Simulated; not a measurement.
NbFe2: results and run times by method

The system is a crystal of composition NbFe2. A relaxation of cell and atoms at the r²SCAN level (6 atoms, 10×10×10 k mesh) took 2.2 min, on 1 thread of an AMD EPYC 9R45 (Zen 5). Every run below took under five minutes.

Starting cell: 6 atoms, space group Fd-3m, edges of 4.817 Å, angles of 60°, 13.17 Å³ per atom. Relaxations of cell and atoms, computed with an electronic-structure code. Further output: populations. Settings: a 10×10×10 k mesh; spin-polarised.

Method      Basis        Relaxed volume (Å³/atom)  Gap (eV)  Net moment (μB)  Wall time  Hardware
PBE-D3(BJ)  PAW, 420 eV  12.67                     none      4.08             3.5 min    1 thread, Arm Neoverse V1
r²SCAN      PAW, 500 eV  13.66                     none      8.89             2.2 min    1 thread, AMD EPYC 9R45 (Zen 5)

No cost ratio is given, since the runs differ in hardware and settings.

The r²SCAN run was launched with:
    dft run input.yaml --threads 1 --pin off --max-ram 2560MiB --backend cpu --events-out ev --progress --plain --runs-dir out

Each time is the wall time of a single run on a shared host, where other jobs can slow it. The program was a development build of December 2026, and later builds may differ in speed. With spin, its times can include a search for a lower state. Some runs may not have reached the lowest state. The results hold for the settings shown, and need not be converged.
